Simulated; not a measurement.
The cost of calculations on HfC15O32

The system is a supercell of composition HfC15O32. A run at the r²SCAN level (48 atoms, 3×3×3 k mesh) finished in 4.0 min, on 1 thread of an Arm Neoverse V1.

Starting cell: 48 atoms, edges of 9.878 Å, angles of 59.4°, 13.99 Å³ per atom. Relaxation of the atoms, computed with an electronic-structure code. Further output: populations and field gradients. Settings: plane waves to 420 eV with PAW; a 3×3×3 k mesh; no spin polarisation. PBE took 21 min on 1 thread of an Arm Neoverse V1. Result: gap 2.07 eV.

Cell: 48 atoms, edges of 9.878 Å, angles of 59.4°, 13.99 Å³ per atom. Its atoms' positions may differ from those above. Single point with forces, stress, populations and field gradients, run with an electronic-structure code. Settings: plane waves to 500 eV with PAW; a 3×3×3 k mesh; no spin polarisation. r²SCAN took 4.0 min on 1 thread of an Arm Neoverse V1. Result: gap 2.54 eV, pressure −2.6 GPa, largest force 0.928 eV/Å.

The forces show that the atoms are well away from equilibrium.

The r²SCAN run was launched with:
    dft run input.yaml --threads 1 --pin off --max-ram 3072MiB --backend cpu --events-out ev --progress --plain --runs-dir out

Times are wall-clock times, each measured once on a host shared with other jobs, which makes it rough. The times of the program are those of a development build of December 2026. Gaps lie between the cell's highest filled and lowest empty level on the k mesh. The results hold for the settings shown, and need not be converged.
